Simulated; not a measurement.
# The cost of calculations on Y4AsSe3

The system is a crystal of composition Y4AsSe3. A relaxation of cell and atoms at the r²SCAN level (8 atoms, 10×10×10 k mesh) took 11 min, on 1 thread of an Arm Neoverse V2.

Starting cell: 8 atoms, space group I4/mmm, edges of 7.084 Å, angles of 131.9°, 131.9° and 70.4°, 24.11 Å³ per atom. Relaxations of cell and atoms, computed with an electronic-structure code. Settings: a 10×10×10 k mesh; no spin polarisation. Each run used 1 thread of an Arm Neoverse V2.
- PBE (plane waves to 420 eV with PAW): 4.6 min; relaxed volume 24.21 Å³/atom, no gap
- r²SCAN (plane waves to 500 eV with PAW): 11 min; relaxed volume 24.10 Å³/atom, no gap

No cost ratio is given, since the runs differ in settings.

The r²SCAN run was launched with `dft run input.yaml --threads 1 --pin off --max-ram 2560MiB --backend cpu --events-out ev --progress --plain --runs-dir out`.

Times are wall-clock times, each measured once on a shared host, where other jobs can slow it. The times of the program are those of a development build of December 2026. The results hold for the settings shown, and need not be converged.
